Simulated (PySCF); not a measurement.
C5H10F2Si: results and run times by method

C5H10F2Si (SMILES FC1CCCC[SiH]1F) has 18 atoms, and is taken here as neutral and with spin multiplicity 1. An NMR calculation at the PBE0/pcSseg-1 level (193 basis functions) took 25 s in PySCF, on 1 thread of an Arm Neoverse V2. Every run below took under a minute.

Neighbour distances include: Si–F 1.61 Å, Si–C 1.89 to 1.92 Å, C–F 1.39 Å, C–C 1.53 Å. NMR calculations with field gradients, computed with PySCF 2.14.0 (with in-house routines). Settings: density fitting. Each run used 1 thread of an Arm Neoverse V2.

Method  Basis                     Mean C shielding (ppm)  Mean H shielding (ppm)  HOMO–LUMO gap (eV)  Wall time
PW91    6-31G* (136 functions)    153.9                   29.86                   6.01                25 s
PBE0    pcSseg-1 (193 functions)  148.5                   29.43                   8.36                25 s

No ratio is drawn from the two times, since the runs differ in settings.

Each time is the wall time of a single run on a shared host, where other jobs can slow it. The results hold for the settings shown, and need not be converged.
